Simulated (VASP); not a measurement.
# PuSe: results and run times by method

The system is a crystal of composition PuSe. A run at the r²SCAN level (2 atoms, 10×10×10 k mesh) finished in 20 min in VASP, with 1 MPI rank on an AMD EPYC 9R14 (Zen 4).

Cell: 2 atoms, space group F-43m, edges of 4.667 Å, angles of 60°, 35.94 Å³ per atom. Single points, computed with VASP 6.6.1. Settings: a 10×10×10 k mesh.

| Method | Basis | Gap (eV) | Pressure (GPa) | Net moment (μB) | Wall time | Hardware | Notes |
| --- | --- | --- | --- | --- | --- | --- | --- |
| PBE | PAW (Pu, Se), 500 eV | none | −4.1 | – | 62 s | 1 MPI rank, Intel Xeon Platinum 8488C (Sapphire Rapids) | no spin polarisation |
| r²SCAN | PAW (Pu, Se), 800 eV | none | −0.5 | 6.00 | 20 min | 1 MPI rank, AMD EPYC 9R14 (Zen 4) | spin-polarised; also populations and fields on a grid |

No cost ratio is given, since the runs differ in hardware and settings. The time of r²SCAN includes a first step with PBE, which took 4.2 min.

Each step of the r²SCAN run was launched with `mpirun -np 1 vasp_std > vasp.out`.

Each time is the wall time of a single run on a shared host, where other jobs can slow it. Some runs may not have reached the lowest state. The results hold for the settings shown, and need not be converged.
